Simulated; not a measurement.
# K4BaU3O12 at 2 levels of theory: results, times and hardware

The system is a crystal of composition K4BaU3O12. A run at the r²SCAN level (20 atoms, 4×4×4 k mesh) needed 2.5 min, on 1 thread of an Arm Neoverse V2.

Starting cell: 20 atoms, space group Im-3m, edges of 7.554 Å, angles of 109.5°, 16.59 Å³ per atom. Relaxation of the atoms, run with an electronic-structure code. Further output: populations, fields on a grid and field gradients. Settings: plane waves to 420 eV with PAW; a 4×4×4 k mesh; no spin polarisation. PBE took 1.8 min on 1 thread of an Arm Neoverse V2. Result: gap 1.98 eV.

Cell: 20 atoms, space group Im-3m, edges of 7.554 Å, angles of 109.5°, 16.59 Å³ per atom. Single point with forces, stress, populations and field gradients, run with an electronic-structure code. Settings: plane waves to 500 eV with PAW; a 4×4×4 k mesh; no spin polarisation. r²SCAN took 2.5 min on 1 thread of an Arm Neoverse V2. Result: gap 2.20 eV, pressure 3.2 GPa, largest force 0.447 eV/Å.

The r²SCAN run was launched with `dft run input.yaml --threads 1 --pin off --max-ram 3072MiB --backend cpu --events-out ev --progress --plain --runs-dir out`.

Each time is the wall time of a single run on a shared host, where other jobs can slow it. The times of the program are those of a development build of December 2026. Gaps are read on the k mesh, which can miss the band edges. Results belong to these settings; their convergence is not shown here.
